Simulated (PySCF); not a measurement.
# Timings for BiCl5: revPBE, ωB97X and more

BiCl5 has 6 atoms, and is taken here as neutral and with spin multiplicity 1. A run at the ωB97X level (116 basis functions) took 9.9 s in PySCF, on 2 threads of an Arm Neoverse V1, building on an earlier run. Every run below took under a minute.

Neighbour distances: Bi–Cl 2.45 to 2.50 Å. Single points with forces, run with PySCF 2.14.0. Settings: Bi def2-SVP with ECP60, Cl def2-SVP (116 functions); density fitting; started from an earlier run. Hardware for each run: 2 threads of an Arm Neoverse V1.

| Method | Energy (hartree) | HOMO–LUMO gap (eV) | Dipole (D) | Wall time |
| --- | --- | --- | --- | --- |
| revPBE | −2514.62655 | 0.74 | 0.13 | 6.2 s |
| TPSS | −2515.02488 | 0.84 | 0.13 | 8.7 s |
| r²SCAN | −2514.93893 | 0.96 | 0.14 | 8.4 s |
| ωB97X | −2514.98710 | 6.75 | 0.12 | 9.9 s |

No ratio to revPBE is drawn for TPSS, r²SCAN or ωB97X, because of a start from an earlier run.

The ωB97X run was launched with `OMP_NUM_THREADS=2 python run.py`.

Times are wall-clock times, each measured once on a host shared with other jobs, which makes it rough. The results hold for the settings shown, and need not be converged.
